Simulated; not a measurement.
# GeSi2NH6Cl at 3 levels of theory: results, times and hardware

GeSi2NH6Cl (SMILES [SiH3][N]([GeH])[SiH2]Cl) has 11 atoms, and is taken here as neutral and with spin multiplicity 1. A run at the CCSD(T)/def2-SVP level (130 basis functions) needed 18 s, on 2 threads of an Intel Xeon Platinum 8259CL (Cascade Lake).

Neighbour distances include: Ge–N 1.86 Å, Si–Cl 2.08 Å, Si–N 1.75 to 1.77 Å, Ge–H 1.62 Å. Single points, computed with an electronic-structure code. Each run used 2 threads of an Intel Xeon Platinum 8259CL (Cascade Lake).

| Method | Basis | Energy (hartree) | Correlation energy (hartree) | Wall time | Notes |
| --- | --- | --- | --- | --- | --- |
| MP2 | def2-TZVPP (289 functions) | −3171.71191 | −0.88292 | 14 s | 25 frozen orbitals |
| CCSD(T) | def2-SVP (130 functions) | −3170.91878 | −0.78949 | 18 s | 25 frozen orbitals |

No cost ratio is given, since the runs differ in settings.

Another geometry was used too. Neighbour distances include: Ge–N 1.85 Å, Si–Cl 2.01 Å, Si–N 1.74 to 1.75 Å, Ge–H 1.66 Å. Single point, run with an electronic-structure code. Settings: def2-SVP (130 functions); no search from other starts. r²SCAN-D4 took 2.8 s on 2 threads of an Intel Xeon Platinum 8259CL (Cascade Lake). Result: energy −3173.87509 hartree, HOMO–LUMO gap 3.11 eV.

The CCSD(T)/def2-SVP run was launched with `dft run input.yaml --threads 2 --pin off --max-ram 6090MiB --events-out events.jsonl --progress --plain --runs-dir runs`.

Each time is the wall time of a single run on a host shared with other jobs, which makes it rough. The program was a development build of December 2026, and later builds may differ in speed. Unless noted, its times include a search for a lower state from other starts. The results hold for the settings shown, and need not be converged.
